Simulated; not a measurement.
# CH7BSSi2 at 3 levels of theory: results, times and hardware

CH7BSSi2 (SMILES [SiH3]B([SiH3])C=S) has 12 atoms, and is taken here as neutral and with spin multiplicity 1. A geometry optimisation at the B3LYP/def2-SVP level (117 basis functions) needed 3.3 min, on 2 threads of an Arm Neoverse V1.

Neighbour distances at the start include: C–S 1.49 Å, B–Si 1.91 to 1.92 Å, B–C 1.60 Å, Si–H 1.41 to 1.54 Å. Geometry optimisations, computed with an electronic-structure code.
- PBE-D4 (def2-SVP, 117 functions): 42 s on 4 threads of an Arm Neoverse V1; energy −1043.36923 hartree, dipole 1.81 D
- B3LYP (def2-SVP, 117 functions): 3.3 min on 2 threads of an Arm Neoverse V1; energy −1043.99347 hartree, dipole 1.68 D
- CAM-B3LYP-D4 (6-31G, 71 functions): 6.1 min on 1 thread of an Intel Xeon at 2.7 GHz; energy −1044.09634 hartree, dipole 2.29 D

No ratio to PBE-D4/def2-SVP is drawn for B3LYP/def2-SVP or CAM-B3LYP-D4/6-31G, since the runs differ in hardware and settings.

The B3LYP/def2-SVP run was launched with `dft run input.yaml --threads 2 --pin off --max-ram 3072MiB --backend cpu --events-out ev --progress --plain --runs-dir out`.

Each time is the wall time of a single run on a host shared with other jobs, which makes it rough. The times of the program are those of a development build of December 2026. Unless noted, its times include a search for a lower state from other starts. Results belong to these settings; their convergence is not shown here.
